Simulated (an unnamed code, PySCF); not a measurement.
C4H13B2N at 3 levels of theory: results, times and hardware

C4H13B2N (SMILES BN(B)C(C)(C)C) has 20 atoms, and is taken here as neutral and with spin multiplicity 1.

Neighbour distances include: C–N 1.48 Å, C–C 1.53 to 1.54 Å, B–N 1.42 Å, C–H 1.08 to 1.09 Å. Single points, computed with the unnamed code. Each run used 2 threads of an Arm Neoverse V2.

Method     Basis                     Energy (hartree)  Wall time  Notes
r²SCAN-D4  def2-SVP (163 functions)  −264.37133        4.5 s      no search from other starts
HF         STO-3G (48 functions)     −259.76691        0.34 s

No ratio is drawn from the two times, since the runs differ in settings.

Another geometry was used too. Neighbour distances include: C–N 1.50 Å, B–N 1.43 Å, C–C 1.53 Å, C–H 1.10 Å. NMR calculation, computed with PySCF 2.14.0 (with in-house routines). Settings: pcSseg-1 (184 functions); density fitting; continuum solvent, chloroform; PBE0. Result: mean C shielding 144.5 ppm, mean H shielding 28.47 ppm, HOMO–LUMO gap 7.41 eV.

The r²SCAN-D4/def2-SVP run was launched with:
    dft run input.yaml --threads 2 --pin off --max-ram 5220MiB --events-out events.jsonl --progress --plain --runs-dir runs

Each time is the wall time of a single run on a shared host, where other jobs can slow it. The times of the unnamed code are those of a development build of December 2026. Unless noted, its times include a search for a lower state from other starts. Results belong to these settings; their convergence is not shown here.
